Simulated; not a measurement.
# Timings for SiH2SO: PBE, full CI and more

SiH2SO has 5 atoms, and is taken here with a charge of −1 and with spin multiplicity 2. A run at the full CI/STO-3G level (25 basis functions) finished in 12 s, on 1 thread of an Arm Neoverse V2. Every run below took under five minutes.

Neighbour distances: Si–S 2.18 Å, Si–O 1.65 Å, S–H 1.35 Å, O–H 0.96 Å. Single points, run with an electronic-structure code. Settings: STO-3G (25 functions); unrestricted. Each one ran with 1 thread of an Arm Neoverse V2.

| Method | Energy (hartree) | Correlation energy (hartree) | Wall time | Notes |
| --- | --- | --- | --- | --- |
| PBE | −754.62177 | – | 1.9 s |  |
| revPBE | −754.89215 | – | 1.9 s |  |
| r²SCAN | −754.99071 | – | 4.8 s |  |
| HF | −753.55761 | – | 0.16 s |  |
| B3LYP | −755.05552 | – | 2.2 s |  |
| PBE0 | −754.74356 | – | 2.1 s |  |
| ωB97M-V | −755.11780 | – | 27 s |  |
| B2PLYP | −754.64424 | – | 2.4 s | 11 frozen orbitals |
| MP2 | −753.62476 | −0.06714 | 0.16 s | 11 frozen orbitals |
| RPA@PBE | −753.70660 | −0.17151 | 2.2 s | 11 frozen orbitals |
| CCSD(T) | −753.64857 | −0.09095 | 0.30 s | 11 frozen orbitals |
| CCSDT | −753.64890 | −0.09129 | 0.88 s | 11 frozen orbitals |
| CCSDT(Q) | −753.64891 | −0.09129 | 1.3 s | 11 frozen orbitals |
| CCSDTQ | −753.64890 | −0.09129 | 86 s | 11 frozen orbitals |
| full CI | −753.64889 | – | 12 s | 11 frozen orbitals |

No ratio to PBE is drawn for the higher levels, because of different settings or searches for a lower state. CCSDTQ lies 0.33 millihartree below CCSD(T).

The full CI run was launched with `dft run job.yaml --threads 1 --pin off --max-ram 2610MiB --events-out events.jsonl --progress --plain --runs-dir runs`.

Times are wall-clock times, each measured once on a shared host, where other jobs can slow it. The times of the program are those of a development build of December 2026. Unless noted, its times include a search for a lower state from other starts. Results belong to these settings; their convergence is not shown here.
